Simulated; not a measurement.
# How long does r²SCAN take for C5H9ClO2?

C5H9ClO2 (SMILES ClCC1COCCO1) has 17 atoms, and is taken here as neutral and with spin multiplicity 1. A run at the r²SCAN-D4/def2-SVP level (161 basis functions) needed 2.6 s, on 4 threads of an Arm Neoverse V1. Every run below took under ten seconds.

Neighbour distances: C–Cl 1.77 Å, C–O 1.41 to 1.42 Å, C–C 1.53 to 1.54 Å, C–H 1.09 to 1.10 Å. Single points, computed with an electronic-structure code. Hardware for each run: 4 threads of an Arm Neoverse V1.

| Method | Basis | Energy (hartree) | Wall time | Notes |
| --- | --- | --- | --- | --- |
| r²SCAN-D4 | def2-SVP (161 functions) | −805.94873 | 2.6 s | no search from other starts |
| HF | STO-3G (53 functions) | −794.56096 | 0.26 s |  |

No cost ratio is given, since the runs differ in settings.

The r²SCAN-D4/def2-SVP run was launched with `dft run input.yaml --threads 4 --pin off --max-ram 7830MiB --events-out events.jsonl --progress --plain --runs-dir runs`.

Each time is the wall time of a single run on a shared host, where other jobs can slow it. The times of the program are those of a development build of December 2026. Unless noted, its times include a search for a lower state from other starts. Results belong to these settings; their convergence is not shown here.
